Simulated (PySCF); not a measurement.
# The cost of calculations on C2H11NSi2

C2H11NSi2 (SMILES CC[SiH2][SiH2]N) has 16 atoms, and is taken here as neutral and with spin multiplicity 1. An NMR calculation at the PBE0/pcSseg-1 level (154 basis functions) finished in 15 s in PySCF, on 1 thread of an Arm Neoverse V1. Every run below took under five minutes.

Neighbour distances include: Si–Si 2.35 Å, Si–N 1.74 Å, Si–C 1.89 Å, C–C 1.53 Å. NMR calculations, run with PySCF 2.14.0 (with in-house routines). Settings: density fitting. Each one ran with 1 thread of an Arm Neoverse V1.
- KT2 (pcSseg-2, 348 functions): 1.8 min; mean C shielding 173.3 ppm, mean H shielding 28.99 ppm, HOMO–LUMO gap 4.83 eV
- PBE0 (pcSseg-1, 154 functions; continuum solvent, chloroform): 15 s; mean C shielding 177.9 ppm, mean H shielding 29.17 ppm, HOMO–LUMO gap 7.31 eV

No cost ratio is given, since the runs differ in settings.

Times are wall-clock times, each measured once on a shared host, where other jobs can slow it. The results hold for the settings shown, and need not be converged.
